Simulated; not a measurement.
# How long does PBE0 take for C16H17AgN2S?

C16H17AgN2S has 37 atoms, and is taken here with a charge of +1 and with spin multiplicity 2. A run at the PBE0-D4/def2-TZVP level (737 basis functions) took 26 s, on one NVIDIA H100 GPU and 2 threads of an AMD EPYC 7R13 (Zen 3). Every run below took under a minute.

Neighbour distances include: Ag–S 2.33 Å, C–S 1.83 Å, N–N 1.26 Å, C–N 1.41 Å. Single points, run with an electronic-structure code. Settings: def2-TZVP (737 functions); unrestricted; no search from other starts; density fitting; core potential. Each one ran with one NVIDIA H100 GPU and 2 threads of an AMD EPYC 7R13 (Zen 3).
- PBE-D4 (started from an earlier run): 23 s; energy −1273.58353 hartree
- PBE0-D4: 26 s; energy −1273.63289 hartree
- r²SCAN0-D4 (started from an earlier run): 35 s; energy −1274.09159 hartree

No ratio to PBE-D4 is drawn for PBE0-D4 or r²SCAN0-D4, because of different settings or a start from an earlier run.

The PBE0-D4 run was launched with `dft run in.yaml --threads 2 --pin off --events-out ev --progress --plain --max-ram 32768MiB --backend cuda --devices 0, --max-vram 18GiB`.

Each time is the wall time of a single run on a host shared with other jobs, which makes it rough. Other jobs may have used the GPU too. The times of the program are those of a development build of December 2026. Results belong to these settings; their convergence is not shown here.
